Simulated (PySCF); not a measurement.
# How long does PBE0 take for C5H7FS?

C5H7FS (SMILES C=CC=C(F)SC) has 14 atoms, and is taken here as neutral and with spin multiplicity 1. An NMR calculation at the PBE0/pcSseg-1 level (161 basis functions) needed 33 s in PySCF, on 1 thread of an AMD EPYC.

Neighbour distances: C–S 1.75 to 1.81 Å, C–F 1.34 Å, C–C 1.34 to 1.45 Å, C–H 1.09 to 1.10 Å. NMR calculations, computed with PySCF 2.14.0 (with in-house routines). Settings: pcSseg-1 (161 functions); density fitting; continuum solvent, chloroform. Each one ran with 1 thread of an AMD EPYC.

| Method | Mean C shielding (ppm) | Mean H shielding (ppm) | HOMO–LUMO gap (eV) | Wall time |
| --- | --- | --- | --- | --- |
| PBE0 | 72.2 | 26.88 | 5.25 | 33 s |
| WP04 | 59.1 | 27.35 | 4.34 | 38 s |

No cost ratio is given, since the runs differ in settings.

Times are wall-clock times, each measured once on a host shared with other jobs, which makes it rough. Results belong to these settings; their convergence is not shown here.
